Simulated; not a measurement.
# Timings for CH2FGeO: PBE, CCSD(T) and more

CH2FGeO has 6 atoms, and is taken here as neutral and with spin multiplicity 2. A run at the CCSD(T)/def2-SVP level (84 basis functions) finished in 33 s, on 1 thread of an Arm Neoverse V1. Every run below took under a minute.

Neighbour distances: Ge–F 1.77 Å, Ge–O 1.84 Å, C–O 1.31 Å, C–H 1.09 to 1.10 Å. Single points, computed with an electronic-structure code. Settings: def2-SVP (84 functions); unrestricted. Each one ran with 1 thread of an Arm Neoverse V1.

| Method | Energy (hartree) | Correlation energy (hartree) | Wall time | Notes |
| --- | --- | --- | --- | --- |
| PBE | −2290.41921 | – | 3.9 s |  |
| SVWN5 | −2286.28056 | – | 1.8 s |  |
| r²SCAN | −2290.84385 | – | 8.4 s |  |
| HF | −2288.26608 | – | 3.6 s |  |
| B3LYP | −2290.99723 | – | 4.5 s |  |
| PBE0-D4 | −2290.46694 | – | 4.5 s |  |
| ωB97M-V | −2290.76640 | – | 21 s |  |
| MP2 | −2288.96107 | −0.69498 | 3.0 s | 12 frozen orbitals |
| CCSD(T) | −2288.99824 | −0.73216 | 33 s | 12 frozen orbitals |

No ratio to PBE is drawn for the higher levels, because of different settings or searches for a lower state. MP2 gives 95 % of the correlation energy of CCSD(T).

The CCSD(T) run was launched with `dft run molecule.yaml --threads 1 --pin off --max-ram 3480MiB --events-out events.jsonl --progress --plain --runs-dir runs`.

Times are wall-clock times, each measured once on a host shared with other jobs, which makes it rough. The program was a development build of December 2026, and later builds may differ in speed. Unless noted, its times include a search for a lower state from other starts. Results belong to these settings; their convergence is not shown here.
